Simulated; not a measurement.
The cost of calculations on Pt36H

The system is a supercell of composition Pt36H. A run at the r²SCAN level (37 atoms, 2×2×2 k mesh) needed 24 s, on one NVIDIA H100 GPU and 2 threads of an AMD EPYC 7R13 (Zen 3). Every run below took under a minute.

Cell: 37 atoms, edges of 8.421, 8.421 and 11.228 Å, angles of 60°, 15.21 Å³ per atom. Single points with forces, computed with an electronic-structure code. Settings: a 2×2×2 k mesh; no spin polarisation. Each one ran with one NVIDIA H100 GPU and 2 threads of an AMD EPYC 7R13 (Zen 3).

Method  Basis                         Gap (eV)  Largest force (eV/Å)  Wall time
LDA     PAW (an earlier set), 420 eV  none      0.126                 9.4 s
PBEsol  PAW (an earlier set), 420 eV  none      0.067                 15 s
r²SCAN  PAW (an earlier set), 500 eV  none      0.061                 24 s

No ratio to LDA is drawn for r²SCAN, since the runs differ in settings. A busy host probably lengthened the runs of PBEsol and r²SCAN.

Each time is the wall time of a single run on a shared host, where other jobs can slow it. Other jobs may have used the GPU too. The program was a development build of December 2026, and later builds may differ in speed. The 2×2×2 mesh is coarse, and a denser one would cost more. Results belong to these settings; their convergence is not shown here.
